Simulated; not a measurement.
# How long does HSE06 take for ZnGeAsP?

The system is a periodic cell of composition ZnGeAsP. A run at the HSE06 level (64 atoms, 1×1×1 k mesh) needed 27 s, on one NVIDIA GB200 GPU and 8 threads of an Arm Neoverse V2.

Cell: 64 atoms, space group P1, edges of 11.080, 11.069 and 10.943 Å, angles of 90°, 20.97 Å³ per atom. Single point with forces, populations and analysis of states, computed with an electronic-structure code. Settings: plane waves to 420 eV with PAW; a 1×1×1 k mesh; no spin polarisation. HSE06 took 27 s on one NVIDIA GB200 GPU and 8 threads of an Arm Neoverse V2. Result: gap 1.62 eV, largest force 0.555 eV/Å.

The forces show that the atoms are well away from equilibrium.

Starting cell: 64 atoms, space group P1, edges of 11.079, 11.079 and 10.946 Å, angles of 90°, 20.99 Å³ per atom. Relaxation of the atoms and part of the cell, computed with an electronic-structure code. Further output: populations. Settings: plane waves to 420 eV with PAW; a 1×1×1 shifted k mesh; no spin polarisation; symmetry off. PBEsol took 6.4 s on one NVIDIA GB200 GPU and 8 threads of an Arm Neoverse V2. Result: relaxed volume 20.97 Å³/atom, gap 1.19 eV.

The HSE06 run was launched with `dft run in.yaml --threads 8 --pin off --max-ram 118750MiB --runs-dir r --events-out ev --progress --plain --backend cuda --devices 0, --max-vram 170GiB`.

Times are wall-clock times, each measured once on a host shared with other jobs, which makes it rough. Other jobs may have used the GPU too. The program was a development build of December 2026, and later builds may differ in speed. Gaps are read on the k mesh, which can miss the band edges. Results belong to these settings; their convergence is not shown here.
